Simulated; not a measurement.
# Cd2O2: results and run times by method

Cd2O2 has 4 atoms, and is taken here as neutral and with spin multiplicity 3, which need not be its ground state. A run at the PBE0-D4/def2-TZVPD level (160 basis functions) finished in 20 s, on 4 threads of an Intel Xeon at 2.5 GHz. Every run below took under a minute.

Neighbour distances: Cd–O 1.93 to 2.16 Å. Single points, run with an electronic-structure code. Settings: def2-TZVPD (160 functions); unrestricted; no search from other starts; core potential. Each run used 4 threads of an Intel Xeon at 2.5 GHz.

| Method | Energy (hartree) | Wall time | Notes |
| --- | --- | --- | --- |
| PBE-D4 | −485.81144 | 9.5 s | started from an earlier run |
| r²SCAN-D4 | −485.99461 | 18 s | started from an earlier run |
| PBE0-D4 | −485.77084 | 20 s |  |

No ratio to PBE-D4 is drawn for r²SCAN-D4 or PBE0-D4, because of different settings or a start from an earlier run.

The PBE0-D4 run was launched with `dft run in.yaml --threads 4 --pin off --events-out ev --progress --plain --max-ram 3916MiB`.

Each time is the wall time of a single run on a shared host, where other jobs can slow it. The program was a development build of December 2026, and later builds may differ in speed. Results belong to these settings; their convergence is not shown here.
